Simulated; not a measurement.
# How long does CCSD(T) take for CH4NSi?

CH4NSi has 7 atoms, and is taken here with a charge of −1 and with spin multiplicity 1. A run at the CCSD(T)/def2-TZVPPD level (190 basis functions) needed 44 s, on 2 threads of an Arm Neoverse V2.

Neighbour distances include: Si–N 1.75 Å, C–N 1.37 Å, Si–H 1.55 Å, N–H 1.01 Å. Single points, computed with an electronic-structure code. Settings: def2-TZVPPD (190 functions). Hardware for each run: 2 threads of an Arm Neoverse V2.
- PBE-D4: 2.0 s; energy −384.48968 hartree
- r²SCAN-D4: 3.8 s; energy −384.66447 hartree
- B3LYP-D4: 2.8 s; energy −384.78299 hartree
- PBE0-D4: 2.5 s; energy −384.51058 hartree, HOMO–LUMO gap 2.82 eV
- ωB97M-V: 9.5 s; energy −384.67063 hartree
- CCSD(T) (7 frozen orbitals): 44 s; energy −384.10290 hartree, correlation energy −0.59213 hartree

With matching settings and hardware, r²SCAN-D4 took about 1.9 times as long as PBE-D4, ωB97M-V about 4.8 times and CCSD(T) about 22 times. The highest filled level lies above zero in at least one run, where the extra charge is then held only by the finite basis.

The CCSD(T) run was launched with `dft run in.yaml --threads 2 --pin off --events-out ev --progress --plain --max-ram 4352MiB`.

Times are wall-clock times, each measured once on a host shared with other jobs, which makes it rough. The times of the program are those of a development build of December 2026. Unless noted, its times include a search for a lower state from other starts. Results belong to these settings; their convergence is not shown here.
